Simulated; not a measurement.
# What BLYP and CCSD(T) cost for C3H7B

C3H7B (SMILES CC1BC1) has 11 atoms, and is taken here as neutral and with spin multiplicity 1. A run at the CCSD(T)/def2-TZVPP level (222 basis functions) needed 2.6 min, on 2 threads of an Arm Neoverse N1. Every run below took under five minutes.

Neighbour distances: C–C 1.51 to 1.54 Å, B–C 1.52 to 1.53 Å, C–H 1.09 Å, B–H 1.19 Å. Single points, computed with an electronic-structure code. Hardware for each run: 2 threads of an Arm Neoverse N1.

| Method | Basis | Energy (hartree) | Correlation energy (hartree) | HOMO–LUMO gap (eV) | Dipole (D) | Wall time | Notes |
| --- | --- | --- | --- | --- | --- | --- | --- |
| BLYP-D4 | def2-TZVPP (222 functions) | −143.29625 | – | 3.59 | – | 5.0 s |  |
| revPBE-D4 | def2-TZVPP (222 functions) | −143.34653 | – | 3.61 | – | 4.4 s |  |
| B97M-V | def2-TZVPP (222 functions) | −143.38607 | – | 4.20 | – | 18 s |  |
| r²SCAN-D4 | def2-TZVPP (222 functions) | −143.27458 | – | 4.17 | 0.35 | 10 s | also forces |
| CAM-B3LYP-D4 | def2-TZVPP (222 functions) | −143.28310 | – | 8.35 | – | 6.5 s |  |
| HSE06-D4 | def2-TZVPP (222 functions) | −143.17834 | – | 5.04 | – | 6.0 s |  |
| PBE0-D4 | def2-TZVPP (222 functions) | −143.18848 | – | 5.83 | – | 5.0 s |  |
| B2PLYP | def2-TZVPP (222 functions) | −143.22327 | – | – | – | 11 s | 4 frozen orbitals |
| MP2 | def2-QZVPP (438 functions) | −143.00512 | −0.64804 | – | – | 45 s | 4 frozen orbitals |
| RPA@PBE | def2-TZVPP (222 functions) | −143.35971 | −1.04345 | – | – | 10 s | 4 frozen orbitals |
| CCSD(T) | def2-TZVPP (222 functions) | −143.02809 | −0.67769 | – | – | 2.6 min | 4 frozen orbitals |

At the same numerical settings on the same kind of machine, B2PLYP/def2-TZVPP took about 2.1 times as long as BLYP-D4/def2-TZVPP, RPA@PBE/def2-TZVPP about 2.0 times and CCSD(T)/def2-TZVPP about 31 times. No ratio to BLYP-D4/def2-TZVPP is drawn for r²SCAN-D4/def2-TZVPP or MP2/def2-QZVPP, since the runs differ in settings.

The CCSD(T)/def2-TZVPP run was launched with `dft run in.yaml --threads 2 --pin off --events-out ev --progress --plain --max-ram 4352MiB`.

Times are wall-clock times, each measured once on a host shared with other jobs, which makes it rough. The times of the program are those of a development build of December 2026. Unless noted, its times include a search for a lower state from other starts. Results belong to these settings; their convergence is not shown here.
